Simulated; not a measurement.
# Timings for GeSi23O48: PBEsol and HSE06

The system is a periodic cell of composition GeSi23O48. A run at the HSE06 level (72 atoms, 1×1×1 k mesh) needed 3.7 min, on 7 threads of an Arm Neoverse V2. Every run below took under five minutes.

Starting cell: 72 atoms, space group P1, edges of 9.906, 9.906 and 10.915 Å, angles of 90°, 90° and 120°, 12.88 Å³ per atom. Relaxation of the atoms and part of the cell, computed with an electronic-structure code. Further output: populations. Settings: plane waves to 420 eV with PAW; a 1×1×1 shifted k mesh; no spin polarisation. PBEsol took 42 s on 7 threads of an Arm Neoverse V2. Result: relaxed volume 12.85 Å³/atom, gap 5.99 eV.

Another cell: 72 atoms, edges of 9.911, 9.895 and 10.897 Å, angles of 90°, 90° and 120°, 12.85 Å³ per atom. Single point with forces, populations and analysis of states, computed with an electronic-structure code. Settings: plane waves to 420 eV with PAW; a 1×1×1 k mesh; no spin polarisation. HSE06 took 3.7 min on 7 threads of an Arm Neoverse V2. Result: gap 7.46 eV, largest force 0.340 eV/Å.

The HSE06 run was launched with `dft run in.yaml --threads 7 --pin off --max-ram 13300MiB --runs-dir r --events-out ev --progress --plain`.

Times are wall-clock times, each measured once on a host shared with other jobs, which makes it rough. The program was a development build of December 2026, and later builds may differ in speed. Gaps are read on the k mesh, which can miss the band edges. The 1×1×1 mesh is coarse, and a denser one would cost more. Results belong to these settings; their convergence is not shown here.
